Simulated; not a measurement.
# How long does MP2 take for CH2F3Si?

CH2F3Si has 7 atoms, and is taken here with a charge of +1 and with spin multiplicity 1. A run at the MP2/def2-TZVPP level (194 basis functions) needed 5.7 s, on 1 thread of an Intel Xeon Platinum 8259CL (Cascade Lake).

Neighbour distances: Si–F 1.58 to 1.79 Å, Si–C 1.83 Å, C–F 1.65 Å, C–H 1.11 Å. Single points, run with an electronic-structure code. Each run used 1 thread of an Intel Xeon Platinum 8259CL (Cascade Lake).

| Method | Basis | Energy (hartree) | Correlation energy (hartree) | HOMO–LUMO gap (eV) | Wall time | Notes |
| --- | --- | --- | --- | --- | --- | --- |
| PBE0 | def2-TZVPD (218 functions) | −627.81246 | – | 8.94 | 11 s | also forces |
| MP2 | def2-TZVPP (194 functions) | −627.25115 | −1.00861 | – | 5.7 s | 9 frozen orbitals |
| CCSD(T) | def2-SVP (84 functions) | −626.49922 | −0.81084 | – | 6.9 s | 9 frozen orbitals |

No ratio to PBE0/def2-TZVPD is drawn for MP2/def2-TZVPP or CCSD(T)/def2-SVP, since the runs differ in settings.

The MP2/def2-TZVPP run was launched with `dft run input.yaml --threads 1 --pin off --max-ram 2610MiB --events-out events.jsonl --progress --plain --runs-dir runs`.

Each time is the wall time of a single run on a host shared with other jobs, which makes it rough. The times of the program are those of a development build of December 2026. Unless noted, its times include a search for a lower state from other starts. The results hold for the settings shown, and need not be converged.
